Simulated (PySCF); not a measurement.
How long does PBE0 take for C2H4BBrO2?

C2H4BBrO2 (SMILES C=COB(O)Br) has 10 atoms, and is taken here as neutral and with spin multiplicity 1. An NMR calculation at the PBE0/pcSseg-1 level (146 basis functions) needed 14 s in PySCF, on 1 thread of an Arm Neoverse V2. Every run below took under a minute.

Neighbour distances include: B–Br 1.90 Å, C–O 1.37 Å, B–O 1.34 Å, C–C 1.32 Å. NMR calculations, run with PySCF 2.14.0 (with in-house routines). Settings: density fitting. Hardware for each run: 1 thread of an Arm Neoverse V2.

Method     Basis                     Mean C shielding (ppm)  Mean H shielding (ppm)  HOMO–LUMO gap (eV)  Wall time  Notes
BHandHLYP  3-21G (75 functions)      94.7                    28.00                   9.97                3.9 s
PBE0       pcSseg-1 (146 functions)  57.9                    26.30                   7.53                14 s       also field gradients

No ratio is drawn from the two times, since the runs differ in settings.

Each time is the wall time of a single run on a shared host, where other jobs can slow it. The results hold for the settings shown, and need not be converged.
